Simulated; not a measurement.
Na4NbAlSi3O12 at 2 levels of theory: results, times and hardware

The system is a periodic cell of composition Na4NbAlSi3O12. A run at the r²SCAN level (42 atoms, 3×3×3 k mesh) took 2.2 min, on 1 thread of an Intel Xeon Platinum 8488C (Sapphire Rapids).

Cell: 42 atoms, space group R3c, edges of 8.982 Å, angles of 60.3°, 12.27 Å³ per atom. Single points with forces, stress, populations and field gradients, run with an electronic-structure code. Settings: a 3×3×3 k mesh; no spin polarisation. Each one ran with 1 thread of an Intel Xeon Platinum 8488C (Sapphire Rapids).

Method  Basis        Gap (eV)  Pressure (GPa)  Largest force (eV/Å)  Wall time  Notes
PBE     PAW, 420 eV  2.76      −2.0            0.518                 99 s       also fields on a grid
r²SCAN  PAW, 500 eV  3.10      −6.7            0.472                 2.2 min

No ratio is drawn from the two times, since the runs differ in settings.

The r²SCAN run was launched with:
    dft run input.yaml --threads 1 --pin off --max-ram 2560MiB --backend cpu --events-out ev --progress --plain --runs-dir out

Times are wall-clock times, each measured once on a shared host, where other jobs can slow it. The program was a development build of December 2026, and later builds may differ in speed. Gaps are read on the k mesh, which can miss the band edges. The results hold for the settings shown, and need not be converged.
